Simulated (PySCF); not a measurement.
# C19H16BrOP at 2 levels of theory: results, times and hardware

C19H16BrOP (SMILES O=P(Cc1ccc(Br)cc1)(c1ccccc1)c1ccccc1) has 38 atoms, and is taken here as neutral and with spin multiplicity 1. An NMR calculation at the PBE0/pcSseg-2 level (1050 basis functions) needed 3.8 min in PySCF, on 4 threads of an Arm Neoverse V1.

Neighbour distances include: C–Br 1.89 Å, P–O 1.50 Å, C–P 1.81 to 1.85 Å, C–C 1.39 to 1.49 Å. NMR calculations, run with PySCF 2.14.0 (with in-house routines). Settings: pcSseg-2 (1050 functions); density fitting. Hardware for each run: 4 threads of an Arm Neoverse V1.

| Method | Mean C shielding (ppm) | Mean H shielding (ppm) | HOMO–LUMO gap (eV) | Wall time |
| --- | --- | --- | --- | --- |
| KT3 | 56.2 | 24.60 | 3.86 | 1.8 min |
| PBE0 | 47.7 | 24.24 | 5.67 | 3.8 min |

No cost ratio is given, since the runs differ in settings.

Times are wall-clock times, each measured once on a host shared with other jobs, which makes it rough. Results belong to these settings; their convergence is not shown here.
